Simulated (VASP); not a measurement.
# RaFeO3 at 2 levels of theory: results, times and hardware

The system is a crystal of composition RaFeO3. A run at the r²SCAN+U level (5 atoms, 6×6×6 k mesh) needed 7.4 min in VASP, with 1 MPI rank on an AMD EPYC 7R13 (Zen 3). Every run below took under ten minutes.

Cell: 5 atoms, space group Pm-3m, edges of 4.072 Å, angles of 90°, 13.51 Å³ per atom. Single points with populations, run with VASP 6.6.1. Settings: spin-polarised.

| Method | Basis | k mesh | Gap (eV) | Pressure (GPa) | Net moment (μB) | Wall time | Hardware | Notes |
| --- | --- | --- | --- | --- | --- | --- | --- | --- |
| PBE+U | PAW (Fe, O, Ra_sv), 600 eV | 4×4×4 | none | −0.7 | 4.03 | 63 s | 1 MPI rank, Intel Xeon Platinum 8488C (Sapphire Rapids) | U = 4 eV on Fe |
| r²SCAN+U | PAW (Fe, O, Ra_sv), 660 eV | 6×6×6 | none | −3.1 | 4.02 | 7.4 min | 1 MPI rank, AMD EPYC 7R13 (Zen 3) | U = 4 eV on Fe; also fields on a grid |

No cost ratio is given, since the runs differ in hardware and settings. The time of r²SCAN+U includes a first step with PBE, which took 2.4 min. A busy host probably lengthened the run of r²SCAN+U.

Each step of the r²SCAN+U run was launched with `mpirun -np 1 vasp_std > vasp.out`.

Times are wall-clock times, each measured once on a host shared with other jobs, which makes it rough. Results belong to these settings; their convergence is not shown here.
